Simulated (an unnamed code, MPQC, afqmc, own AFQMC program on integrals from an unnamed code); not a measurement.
# How long does CCSDT(Q) take for MgF?

MgF has 2 atoms, and is taken here with a charge of −1 and with spin multiplicity 1. A run at the CCSDT(Q)/aug-cc-pVDZ level (50 basis functions) needed 9.5 s in the unnamed code, on 1 thread of an Arm Neoverse V2.

Neighbour distances: Mg–F 1.80 Å. Single points, run with the unnamed code. Settings: aug-cc-pVDZ (50 functions). Each run used 1 thread of an Arm Neoverse V2.

| Method | Energy (hartree) | Correlation energy (hartree) | Wall time | Notes |
| --- | --- | --- | --- | --- |
| PBE | −299.80427 | – | 1.4 s | unrestricted |
| r²SCAN | −299.95043 | – | 2.9 s | unrestricted |
| HF | −299.13346 | – | 1.4 s | unrestricted |
| B3LYP | −300.04698 | – | 1.5 s | unrestricted |
| PBE0 | −299.82031 | – | 1.6 s | unrestricted |
| ωB97M-V | −299.98679 | – | 6.5 s | unrestricted |
| B2PLYP | −299.84459 | – | 2.2 s | 6 frozen orbitals; unrestricted |
| RPA@PBE | −299.50561 | −0.38921 | 3.9 s | 6 frozen orbitals; unrestricted |
| CCSD(T) | −299.40088 | −0.26785 | 0.60 s | 6 frozen orbitals |
| CCSDT(Q) | −299.40169 | −0.26866 | 9.5 s | 6 frozen orbitals |

No ratio to PBE is drawn for the higher levels, because of different settings or searches for a lower state. The highest filled level lies above zero in at least one run, where the extra charge is then held only by the finite basis. ⟨S²⟩ of the unrestricted determinant reaches 0.19, against 0.00 for a pure spin state. CCSDT(Q) lies 0.81 millihartree below CCSD(T).

Another geometry was used too. Neighbour distances: Mg–F 2.28 Å. The geometry need not be a minimum. Single point, computed with afqmc (an in-house AFQMC program). Settings: aug-cc-pVDZ (50 functions); unrestricted; 10 correlated electrons; integrals made beforehand. AFQMC/HF (phaseless, with the HF trial state; statistical error 3.23 millihartree) result: energy −299.38665 hartree.

Another geometry was used too. Neighbour distances: Mg–F 1.73 Å. Single point, run with MPQC 2.3.1. Settings: 6-31++G** (40 functions); started from an earlier run. MP2 (2 frozen orbitals) result: energy −299.32758 hartree, correlation energy −0.22158 hartree.

The CCSDT(Q)/aug-cc-pVDZ run was launched with `dft run in.yaml --threads 1 --pin off --events-out ev --progress --plain --max-ram 2393MiB`.

Each time is the wall time of a single run on a shared host, where other jobs can slow it. The unnamed code was a development build of December 2026, and later builds may differ in speed. Unless noted, its times include a search for a lower state from other starts. The results hold for the settings shown, and need not be converged.
